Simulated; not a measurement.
How long does r²SCAN take for NaAl5O2?

The system is a crystal of composition NaAl5O2. A run at the r²SCAN level (8 atoms, 12×12×12 k mesh) took 32 s, on 1 thread of an Intel Xeon 6975P-C (Granite Rapids).

Cell: 8 atoms, space group R-3m, edges of 14.581 Å, angles of 11.4°, 13.25 Å³ per atom. Single points with forces and stress, run with an electronic-structure code. Settings: a 12×12×12 k mesh; no spin polarisation. Each run used 1 thread of an Intel Xeon 6975P-C (Granite Rapids).

Method  Basis        Gap (eV)  Pressure (GPa)  Largest force (eV/Å)  Wall time  Notes
PBE     PAW, 420 eV  none      0.0             0.002                 1.9 min    also bands on a path, DOS, Bader charges, populations and fields on a grid
r²SCAN  PAW, 500 eV  none      −3.9            0.266                 32 s

No ratio is drawn from the two times, since the runs differ in settings.

The r²SCAN run was launched with:
    dft run input.yaml --threads 1 --pin off --max-ram 2560MiB --backend cpu --events-out ev --progress --plain --runs-dir out

Each time is the wall time of a single run on a host shared with other jobs, which makes it rough. The program was a development build of December 2026, and later builds may differ in speed. The results hold for the settings shown, and need not be converged.
